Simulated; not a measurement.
# Timings for C2H7GaOSi: LDA, CCSD(T) and more

C2H7GaOSi (SMILES C=[CH][Ga]([OH])[SiH3]) has 12 atoms, and is taken here as neutral and with spin multiplicity 1. A run at the CCSD(T)/def2-TZVPP level (281 basis functions) needed 2.4 min, on 4 threads of an Intel Xeon Platinum 8581C (Emerald Rapids). Every run below took under five minutes.

Neighbour distances include: Ga–Si 2.40 Å, Ga–O 1.80 Å, Ga–C 1.95 Å, C–C 1.33 Å. Single points, computed with an electronic-structure code. Each one ran with 4 threads of an Intel Xeon Platinum 8581C (Emerald Rapids).

| Method | Basis | Energy (hartree) | Correlation energy (hartree) | HOMO–LUMO gap (eV) | Dipole (D) | Wall time | Notes |
| --- | --- | --- | --- | --- | --- | --- | --- |
| LDA | def2-TZVPP (281 functions) | −2364.57682 | – | 3.92 | – | 0.95 s |  |
| revPBE-D4 | def2-TZVPP (281 functions) | −2369.84836 | – | 4.11 | – | 1.4 s |  |
| B97M-V | def2-TZVPP (281 functions) | −2369.60630 | – | 4.48 | – | 5.5 s |  |
| r²SCAN-D4 | def2-TZVPP (281 functions) | −2369.94917 | – | 4.45 | 2.12 | 3.0 s | also forces |
| CAM-B3LYP-D4 | def2-TZVPP (281 functions) | −2370.13317 | – | 8.28 | – | 2.9 s |  |
| HSE06-D4 | def2-TZVPP (281 functions) | −2369.50592 | – | 5.25 | – | 2.8 s |  |
| PBE0-D4 | def2-TZVPP (281 functions) | −2369.52199 | – | 6.02 | – | 2.5 s |  |
| PBE-QIDH | def2-TZVPP (281 functions) | −2369.06978 | – | – | – | 4.3 s | 17 frozen orbitals |
| MP2 | def2-QZVPP (540 functions) | −2368.21165 | −1.21779 | – | – | 19 s | 17 frozen orbitals |
| RPA@PBE | def2-TZVPP (281 functions) | −2368.37263 | −1.51453 | – | – | 4.7 s | 17 frozen orbitals |
| CCSD(T) | def2-TZVPP (281 functions) | −2367.93660 | −0.99897 | – | – | 2.4 min | 17 frozen orbitals |

On like hardware and at like settings, PBE-QIDH/def2-TZVPP took about 3.0 times as long as revPBE-D4/def2-TZVPP, RPA@PBE/def2-TZVPP about 3.4 times and CCSD(T)/def2-TZVPP about 100 times. No ratio to revPBE-D4/def2-TZVPP is drawn for r²SCAN-D4/def2-TZVPP or MP2/def2-QZVPP, since the runs differ in settings.

The CCSD(T)/def2-TZVPP run was launched with `dft run in.yaml --threads 4 --pin off --events-out ev --progress --plain --max-ram 10444MiB`.

Times are wall-clock times, each measured once on a host shared with other jobs, which makes it rough. The program was a development build of December 2026, and later builds may differ in speed. Unless noted, its times include a search for a lower state from other starts. Results belong to these settings; their convergence is not shown here.
